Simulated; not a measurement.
# Ga2N2H6F2 at 2 levels of theory: results, times and hardware

Ga2N2H6F2 has 12 atoms, and is taken here with a charge of −1 and with spin multiplicity 2. A run at the PBE0/def2-SVPD level (210 basis functions) finished in 18 s, on 2 threads of an Arm Neoverse V1.

Neighbour distances include: Ga–Ga 2.90 Å, Ga–F 1.77 Å, Ga–N 2.00 Å, Ga–H 1.55 Å. Single point, computed with an electronic-structure code. Settings: def2-SVPD (210 functions); unrestricted; no search from other starts. PBE0 took 18 s on 2 threads of an Arm Neoverse V1. Result: energy −4161.15921 hartree.

Another geometry was used too. Neighbour distances include: Ga–Ga 2.80 Å, Ga–F 1.74 to 1.99 Å, Ga–N 1.92 to 2.03 Å, Ga–H 1.35 to 1.37 Å. The geometry need not be a minimum. Single point with forces, run with an electronic-structure code. Settings: 6-31G (102 functions); unrestricted; density fitting. BLYP-D4 took 3.2 s on 8 threads of an Intel Xeon 6975P-C (Granite Rapids). Result: energy −4161.96211 hartree.

The PBE0/def2-SVPD run was launched with `dft run input.yaml --threads 2 --pin off --max-ram 6090MiB --events-out events.jsonl --progress --plain --runs-dir runs`.

Times are wall-clock times, each measured once on a shared host, where other jobs can slow it. The times of the program are those of a development build of December 2026. Unless noted, its times include a search for a lower state from other starts. The results hold for the settings shown, and need not be converged.
